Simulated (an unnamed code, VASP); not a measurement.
# How long does r²SCAN take for YbHg?

The system is a crystal of composition YbHg. A run at the r²SCAN level (2 atoms, 5×5×5 shifted k mesh) took 2.9 min in VASP, with 1 MPI rank on an AMD EPYC 7R13 (Zen 3).

Starting cell: 2 atoms, space group Pm-3m, edges of 3.731 Å, angles of 90°, 25.97 Å³ per atom. Relaxation of cell and atoms, computed with the unnamed code. Settings: plane waves to 420 eV with PAW; a 16×16×16 k mesh; no spin polarisation; PBE. Result: relaxed volume 26.49 Å³/atom, no gap.

Another cell: 2 atoms, space group Pm-3m, edges of 3.697 Å, angles of 90°, 25.27 Å³ per atom. Single point, computed with VASP 6.6.1. Settings: plane waves to 800 eV with PAW (Hg, Yb); a 5×5×5 shifted k mesh; no spin polarisation. r²SCAN took 2.9 min with 1 MPI rank on an AMD EPYC 7R13 (Zen 3). Result: no gap, pressure 0.6 GPa.

The time of r²SCAN includes a first step with PBE, which took 44 s. A busy host probably lengthened the run of r²SCAN.

Each step of the r²SCAN run was launched with `mpirun -np 1 vasp_std > vasp.out`.

Each time is the wall time of a single run on a host shared with other jobs, which makes it rough. The unnamed code was a development build of December 2026. The results hold for the settings shown, and need not be converged.
